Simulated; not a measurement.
Timings for Cd14ZnTe15: PBEsol and HSE06

The system is an interface cell of composition Cd14ZnTe15. A run at the HSE06 level (30 atoms, 4×4×1 k mesh) finished in 41 s, on one NVIDIA GB200 GPU and 8 threads of an Arm Neoverse V2. Every run below took under a minute.

Cell: 30 atoms, edges of 4.289, 4.289 and 58.907 Å, angles of 90°, 90° and 120°. Single point with forces, populations and analysis of states, run with an electronic-structure code. Settings: plane waves to 420 eV with PAW; a 4×4×1 k mesh; no spin polarisation. HSE06 took 41 s on one NVIDIA GB200 GPU and 8 threads of an Arm Neoverse V2. Result: gap 1.29 eV, largest force 0.048 eV/Å.

Another structure of this composition, at the start: 30 atoms, edges of 4.289, 4.289 and 58.521 Å, angles of 90°, 90° and 120°. Relaxation of the atoms and part of the cell, computed with an electronic-structure code. Further output: populations. Settings: plane waves to 420 eV with PAW; a 6×6×1 k mesh; no spin polarisation. PBEsol took 6.5 s on one NVIDIA GB200 GPU and 8 threads of an Arm Neoverse V2. Result: gap 0.34 eV.

The HSE06 run was launched with:
    dft run in.yaml --threads 8 --pin off --max-ram 118750MiB --runs-dir r --events-out ev --progress --plain --backend cuda --devices 0, --max-vram 170GiB

Times are wall-clock times, each measured once on a host shared with other jobs, which makes it rough. Other jobs may have used the GPU too. The program was a development build of December 2026, and later builds may differ in speed. Gaps lie between the cell's highest filled and lowest empty level on the k mesh. Results belong to these settings; their convergence is not shown here.
